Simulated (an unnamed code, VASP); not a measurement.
# Ga2S3: PBEsol and r²SCAN

The system is a crystal of composition Ga2S3. A relaxation of cell and atoms at the r²SCAN+rVV10 level (10 atoms, 4×4×4 k mesh) needed 2.0 min in the unnamed code, on 4 threads of an Arm Neoverse V1.

Starting cell: 10 atoms, space group C2/c, edges of 6.177, 6.177 and 5.988 Å, angles of 98.8°, 98.8° and 120.5°, 18.73 Å³ per atom. Relaxation of cell and atoms, computed with the unnamed code. Further output: fields on a grid. Settings: plane waves to 500 eV with PAW; a 4×4×4 k mesh; no spin polarisation. r²SCAN+rVV10 took 2.0 min on 4 threads of an Arm Neoverse V1. Result: relaxed volume 18.84 Å³/atom, gap 0.35 eV.

The cell is the same as at the start above. Single point with forces and stress, run with VASP 6.6.1. Settings: plane waves to 500 eV with PAW (Ga_d, S); a 4×4×4 k mesh; no spin polarisation; PBEsol. Result: no gap, pressure −0.1 GPa, largest force 0.018 eV/Å.

The r²SCAN+rVV10 run was launched with `dft run input.yaml --threads 4 --pin off --max-ram 4608MiB --backend cpu --events-out ev --progress --plain --runs-dir out`.

Times are wall-clock times, each measured once on a host shared with other jobs, which makes it rough. The times of the unnamed code are those of a development build of December 2026. Gaps are read on the k mesh, which can miss the band edges. The results hold for the settings shown, and need not be converged.
